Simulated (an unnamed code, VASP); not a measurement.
# Timings for CsCa7Br16: PBE and r²SCAN

The system is a supercell of composition CsCa7Br16 with a charge of −1 per cell. A run at the r²SCAN level (24 atoms, 3×3×3 k mesh) needed 28 min in VASP, with 4 MPI ranks on an Intel Xeon Platinum 8259CL (Cascade Lake).

Starting cell: 24 atoms, edges of 10.537 Å, angles of 101.7°, 98.1° and 131°, 33.44 Å³ per atom. Relaxation of the atoms, computed with the unnamed code. Further output: populations, fields on a grid and field gradients. Settings: plane waves to 420 eV with PAW; a 3×3×3 k mesh; no spin polarisation; PBE. Result: gap 4.25 eV.

Cell: 24 atoms, edges of 10.537 Å, angles of 101.7°, 98.1° and 131°, 33.44 Å³ per atom. Its atoms' positions may differ from those above. Single point with forces, stress and field gradients, computed with VASP 6.6.1. Settings: plane waves to 440 eV with PAW (Br, Ca_sv, Cs_sv); a 3×3×3 k mesh; no spin polarisation. r²SCAN took 28 min with 4 MPI ranks on an Intel Xeon Platinum 8259CL (Cascade Lake). Result: largest force 0.041 eV/Å.

The time of r²SCAN includes a first step with PBE, which took 8.4 min.

Each step of the r²SCAN run was launched with `mpirun -np 4 vasp_std > vasp.out`.

Each time is the wall time of a single run on a shared host, where other jobs can slow it. The unnamed code was a development build of December 2026. Gaps lie between the cell's highest filled and lowest empty level on the k mesh. The results hold for the settings shown, and need not be converged.
